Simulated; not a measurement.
# Timings for Sn4Cl4: PBE, RPA@PBE and more

Sn4Cl4 has 8 atoms, and is taken here as neutral and with spin multiplicity 1. A run at the RPA@PBE/def2-SVP level (176 basis functions) finished in 14 s, on 4 threads of an Intel Xeon at 2.5 GHz, building on an earlier run. Every run below took under a minute.

Neighbour distances: Sn–Sn 2.87 to 3.36 Å, Sn–Cl 2.37 to 2.39 Å. Single points, run with an electronic-structure code. Settings: no search from other starts; core potential; started from an earlier run. Each one ran with 4 threads of an Intel Xeon at 2.5 GHz.

| Method | Basis | Energy (hartree) | Correlation energy (hartree) | HOMO–LUMO gap (eV) | Wall time | Notes |
| --- | --- | --- | --- | --- | --- | --- |
| PBE-D4 | def2-SVP (176 functions) | −2696.95719 | – | 1.33 | 4.3 s |  |
| r²SCAN-D4 | def2-TZVP (348 functions) | −2698.56088 | – | 1.53 | 23 s |  |
| PBE0-D4 | def2-SVP (176 functions) | −2697.12056 | – | 2.53 | 9.6 s |  |
| B2PLYP | def2-TZVP (348 functions) | −2696.99585 | – | – | 47 s | 36 frozen orbitals |
| MP2 | def2-SVP (176 functions) | −2691.95730 | −0.92363 | – | 14 s | 36 frozen orbitals |
| RPA@PBE | def2-SVP (176 functions) | −2692.42817 | −1.50226 | – | 14 s | 36 frozen orbitals |

No ratio to PBE-D4/def2-SVP is drawn for the higher levels, because of different settings or a start from an earlier run.

The RPA@PBE/def2-SVP run was launched with `dft run in.yaml --threads 4 --pin off --events-out ev --progress --plain --max-ram 4787MiB`.

Each time is the wall time of a single run on a shared host, where other jobs can slow it. The program was a development build of December 2026, and later builds may differ in speed. Results belong to these settings; their convergence is not shown here.
